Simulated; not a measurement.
# How long does r²SCAN take for Si2PH?

Si2PH (SMILES [Si]1#[Si]P1) has 4 atoms, and is taken here as neutral and with spin multiplicity 1. A run at the r²SCAN-D4/def2-SVP level (59 basis functions) needed 0.74 s, on 1 thread of an Intel Xeon 6975P-C (Granite Rapids).

Neighbour distances: Si–P 2.29 Å, Si–Si 2.37 Å, P–H 1.40 Å. Single points, run with an electronic-structure code. Each run used 1 thread of an Intel Xeon 6975P-C (Granite Rapids).
- r²SCAN-D4 (def2-SVP, 59 functions; no search from other starts): 0.74 s; energy −920.46245 hartree, HOMO–LUMO gap 0.43 eV
- HF (STO-3G, 28 functions): 0.10 s; energy −908.54792 hartree

No cost ratio is given, since the runs differ in settings.

The r²SCAN-D4/def2-SVP run was launched with `dft run input.yaml --threads 1 --pin off --max-ram 2610MiB --events-out events.jsonl --progress --plain --runs-dir runs`.

Times are wall-clock times, each measured once on a shared host, where other jobs can slow it. The program was a development build of December 2026, and later builds may differ in speed. Unless noted, its times include a search for a lower state from other starts. The results hold for the settings shown, and need not be converged.
